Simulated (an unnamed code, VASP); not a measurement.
# How long does HSE06 take for Sn2Te2?

The system is a slab of composition Sn2Te2. A run at the HSE06 level (4 atoms, 4×4×1 k mesh) took 54 s in the unnamed code, on one NVIDIA H100 GPU and 2 threads of an AMD EPYC 7R13 (Zen 3).

Cell: 4 atoms, edges of 4.723, 4.494 and 29.417 Å, angles of 90°. Single points with forces and stress, run with the unnamed code. Settings: no spin polarisation.

| Method | Basis | k mesh | Gap (eV) | Largest force (eV/Å) | Wall time | Hardware | Notes |
| --- | --- | --- | --- | --- | --- | --- | --- |
| PBE | PAW, 420 eV | 4×4×1 | 1.54 | 0.160 | 4.9 s | 4 threads, Arm Neoverse V1 |  |
| r²SCAN | PAW, 500 eV | 6×6×1 | 1.50 | 0.004 | 40 s | 2 threads, AMD EPYC 7R13 (Zen 3) | also bands on a path |
| HSE06 | PAW, 420 eV | 4×4×1 | 1.89 | 0.085 | 54 s | 1 × NVIDIA H100 + 2 threads, AMD EPYC 7R13 (Zen 3) | also bands on a path |

No ratio to PBE is drawn for r²SCAN or HSE06, since the runs differ in hardware and settings. From PBE to HSE06 the gap goes from 1.54 to 1.89 eV.

The cell is the same as above. Single points with forces and stress, run with VASP 6.6.1. Settings: a 4×4×1 k mesh; no spin polarisation.

| Method | Basis | Gap (eV) | Largest force (eV/Å) | Hardware |
| --- | --- | --- | --- | --- |
| PBE | PAW (Sn_d, Te), 400 eV | 1.55 | 0.174 | 1 MPI rank, AMD EPYC (Zen 5) |
| r²SCAN | PAW (Sn_d, Te), 440 eV | 1.71 | 0.033 | 1 MPI rank, AMD EPYC (Zen 5) |
| HSE06 | PAW (Sn_d, Te), 400 eV | 1.87 | 0.095 | 1 MPI rank, Intel Xeon |

The gap is 0.32 eV wider with HSE06 than with PBE.

Another structure of this composition, at the start: 4 atoms, edges of 4.561, 4.558 and 29.417 Å, angles of 90°. Relaxations of the atoms and part of the cell, run with the unnamed code. Settings: a 6×6×1 k mesh; no spin polarisation. Hardware for each run: one NVIDIA H100 GPU and 2 threads of an AMD EPYC 7R13 (Zen 3).

| Method | Basis | Gap (eV) | Wall time |
| --- | --- | --- | --- |
| LDA | PAW, 420 eV | 1.11 | 18 s |
| r²SCAN | PAW, 500 eV | 1.50 | 54 s |

No cost ratio is given, since the runs differ in settings.

Another structure of this composition, at the start: 4 atoms, edges of 4.725, 4.493 and 29.417 Å, angles of 90°. Relaxation of the atoms and part of the cell, run with the unnamed code. Settings: plane waves to 420 eV with PAW; a 4×4×1 k mesh; no spin polarisation. HSE06 took 3.1 min on one NVIDIA H100 GPU and 2 threads of an AMD EPYC 7R13 (Zen 3). Result: gap 1.96 eV.

Each step of the HSE06 (VASP) run was launched with `mpirun -np 1 vasp_std > vasp.out`.

Times are wall-clock times, each measured once on a host shared with other jobs, which makes it rough. Other jobs may have used the GPU too. The times of the unnamed code are those of a development build of December 2026. Gaps lie between the cell's highest filled and lowest empty level on the k mesh. Results belong to these settings; their convergence is not shown here.
